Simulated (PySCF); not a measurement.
What B97-2 and PBE0 cost for C2H8BO

C2H8BO (SMILES [BH3-]OCC) has 12 atoms, and is taken here with a charge of −1 and with spin multiplicity 1. An NMR calculation at the PBE0/pcSseg-1 level (108 basis functions) finished in 6.8 s in PySCF, on 1 thread of an Arm Neoverse V1.

Neighbour distances include: C–O 1.37 Å, B–O 1.52 Å, C–C 1.54 Å, C–H 1.09 to 1.12 Å. NMR calculations with field gradients, run with PySCF 2.14.0 (with in-house routines). Settings: density fitting. Each run used 1 thread of an Arm Neoverse V1.

Method  Basis                     Mean C shielding (ppm)  Mean H shielding (ppm)  HOMO–LUMO gap (eV)  Wall time
B97-2   pcSseg-0 (52 functions)   145.3                   30.83                   6.89                3.2 s
PBE0    pcSseg-1 (108 functions)  139.2                   29.54                   6.57                6.8 s

No cost ratio is given, since the runs differ in settings.

Times are wall-clock times, each measured once on a host shared with other jobs, which makes it rough. The results hold for the settings shown, and need not be converged.
